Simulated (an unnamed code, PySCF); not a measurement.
# The cost of calculations on C5H9BNP

C5H9BNP (SMILES [PH3+][BH2-]c1ccccn1) has 17 atoms, and is taken here as neutral and with spin multiplicity 1. A run at the CCSD(T)/def2-SVP level (161 basis functions) needed 54 s in the unnamed code, on 4 threads of an Arm Neoverse V1.

Neighbour distances include: B–P 1.96 Å, C–N 1.34 to 1.36 Å, C–C 1.40 to 1.41 Å, B–C 1.60 Å. Single points, computed with the unnamed code. Hardware for each run: 4 threads of an Arm Neoverse V1.
- MP2 (def2-TZVPP, 385 functions; 12 frozen orbitals): 16 s; energy −615.81012 hartree, correlation energy −1.27609 hartree
- CCSD(T) (def2-SVP, 161 functions; 12 frozen orbitals): 54 s; energy −615.27579 hartree, correlation energy −1.15730 hartree

No ratio is drawn from the two times, since the runs differ in settings.

Another geometry was used too. Neighbour distances include: B–P 1.95 Å, C–N 1.33 to 1.35 Å, C–C 1.39 to 1.40 Å, B–C 1.60 Å. NMR calculation with field gradients, run with PySCF 2.14.0 (with in-house routines). Settings: pcSseg-1 (188 functions); density fitting; PBE0. Result: mean C shielding 38.1 ppm, mean H shielding 25.78 ppm, HOMO–LUMO gap 6.44 eV.

The CCSD(T)/def2-SVP run was launched with `dft run input.yaml --threads 4 --pin off --max-ram 7830MiB --events-out events.jsonl --progress --plain --runs-dir runs`.

Each time is the wall time of a single run on a shared host, where other jobs can slow it. The unnamed code was a development build of December 2026, and later builds may differ in speed. Unless noted, its times include a search for a lower state from other starts. The results hold for the settings shown, and need not be converged.
